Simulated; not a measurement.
# What HF and r²SCAN cost for AlSnPH3F

AlSnPH3F (SMILES [F][Al+][SnH-][PH2]) has 7 atoms, and is taken here as neutral and with spin multiplicity 1. A run at the r²SCAN-D4/def2-SVP level (91 basis functions) needed 3.6 s, on 1 thread of an Arm Neoverse V1.

Neighbour distances include: Sn–P 2.59 Å, Al–Sn 2.57 Å, Al–F 1.65 Å, Sn–H 1.86 Å. Single points, computed with an electronic-structure code. Each run used 1 thread of an Arm Neoverse V1.
- r²SCAN-D4 (def2-SVP, 91 functions; no search from other starts; core potential): 3.6 s; energy −899.50075 hartree, HOMO–LUMO gap 3.11 eV
- HF (STO-3G, 53 functions): 0.72 s; energy −6638.98988 hartree

No cost ratio is given, since the runs differ in settings.

The r²SCAN-D4/def2-SVP run was launched with `dft run input.yaml --threads 1 --pin off --max-ram 2610MiB --events-out events.jsonl --progress --plain --runs-dir runs`.

Times are wall-clock times, each measured once on a host shared with other jobs, which makes it rough. The times of the program are those of a development build of December 2026. Unless noted, its times include a search for a lower state from other starts. The results hold for the settings shown, and need not be converged.
